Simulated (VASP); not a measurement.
HfTe at 2 levels of theory: results, times and hardware

The system is a crystal of composition HfTe. A relaxation of cell and atoms at the r²SCAN level (2 atoms, 6×6×6 k mesh) finished in 4.8 min in VASP, with 1 MPI rank on an AMD EPYC (Zen 5). Every run below took under ten minutes.

Starting cell: 2 atoms, space group F-43m, edges of 4.360 Å, angles of 60°, 29.30 Å³ per atom. Relaxation of cell and atoms, run with VASP 6.6.1. Settings: plane waves to 550 eV with PAW (Hf_pv, Te); a 6×6×6 k mesh; no spin polarisation. r²SCAN took 4.8 min with 1 MPI rank on an AMD EPYC (Zen 5). Result: relaxed volume 32.96 Å³/atom, no gap.

The time of r²SCAN includes a first relaxation with PBE, which took 81 s.

Another cell: 2 atoms, space group F-43m, edges of 4.509 Å, angles of 60°, 32.40 Å³ per atom. Single point, run with VASP 6.6.1. Settings: plane waves to 520 eV with PAW (Hf_pv, Te); a 6×6×6 k mesh; no spin polarisation. PBEsol took 7.9 s with 1 MPI rank on an Intel Xeon 6975P-C (Granite Rapids). Result: no gap, pressure −0.2 GPa.

Each step of the r²SCAN run was launched with:
    mpirun -np 1 vasp_std > vasp.out

Times are wall-clock times, each measured once on a shared host, where other jobs can slow it. Results belong to these settings; their convergence is not shown here.
